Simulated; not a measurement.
# Cd8Te7Se: results and run times by method

The system is a periodic cell of composition Cd8Te7Se. A run at the HSE06 level (16 atoms, 4×2×2 k mesh) needed 11 min, on 8 threads of an Intel Xeon Platinum 8488C (Sapphire Rapids).

Cell: 16 atoms, space group P1, edges of 7.885, 7.883 and 9.107 Å, angles of 90°, 106.8° and 99.6°, 33.35 Å³ per atom. Single points with forces and stress, run with an electronic-structure code. Settings: no spin polarisation.

| Method | Basis | k mesh | Gap (eV) | Pressure (GPa) | Largest force (eV/Å) | Wall time | Hardware | Notes |
| --- | --- | --- | --- | --- | --- | --- | --- | --- |
| PBEsol | PAW (an earlier set), 420 eV | 6×6×4 | 0.56 | 0.0 | 0.001 | 58 s | 8 threads, AMD EPYC 9R45 (Zen 5) | also bands on a path |
| r²SCAN | PAW (an earlier set), 500 eV | 6×6×4 | 1.16 | 1.4 | 0.023 | 88 s | 8 threads, Intel Xeon 6975P-C (Granite Rapids) |  |
| HSE06 | PAW (an earlier set), 420 eV | 4×2×2 | 1.54 | 1.5 | 0.018 | 11 min | 8 threads, Intel Xeon Platinum 8488C (Sapphire Rapids) | also bands on a path |

No ratio to PBEsol is drawn for r²SCAN or HSE06, since the runs differ in hardware and settings.

The HSE06 run was launched with `dft run input.yaml --threads 8 --pin off --max-ram 24576MiB --backend cpu --events-out ev --progress --plain --runs-dir out`.

Times are wall-clock times, each measured once on a host shared with other jobs, which makes it rough. The times of the program are those of a development build of December 2026. Gaps are read on the k mesh, which can miss the band edges. Results belong to these settings; their convergence is not shown here.
